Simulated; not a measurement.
# C10H15N5 at 2 levels of theory: results, times and hardware

C10H15N5 (SMILES CCCCn1cc[n+](C)c1.N#C[N-]C#N) has 30 atoms, and is taken here as neutral and with spin multiplicity 3, which need not be its ground state. A run at the PBE0-D4/def2-SVP level (285 basis functions) took 32 s, on 4 threads of an AMD EPYC 7R43 (Zen 3).

Neighbour distances: C–N 1.18 to 1.47 Å, C–C 1.37 to 1.53 Å, C–H 1.09 to 1.11 Å. No bond of normal length joins C8H15N2 and C2N3, which come within 2.26 Å. Single points, run with an electronic-structure code. Settings: def2-SVP (285 functions); unrestricted; no search from other starts. Hardware for each run: 4 threads of an AMD EPYC 7R43 (Zen 3).

| Method | Energy (hartree) | Wall time | Notes |
| --- | --- | --- | --- |
| PBE-D4 | −662.38159 | 18 s | started from an earlier run |
| PBE0-D4 | −662.41307 | 32 s |  |

No ratio is drawn from the two times, since the runs differ in settings.

The PBE0-D4 run was launched with `dft run in.yaml --threads 4 --pin off --events-out ev --progress --plain --max-ram 6963MiB`.

Times are wall-clock times, each measured once on a host shared with other jobs, which makes it rough. The times of the program are those of a development build of December 2026. The results hold for the settings shown, and need not be converged.
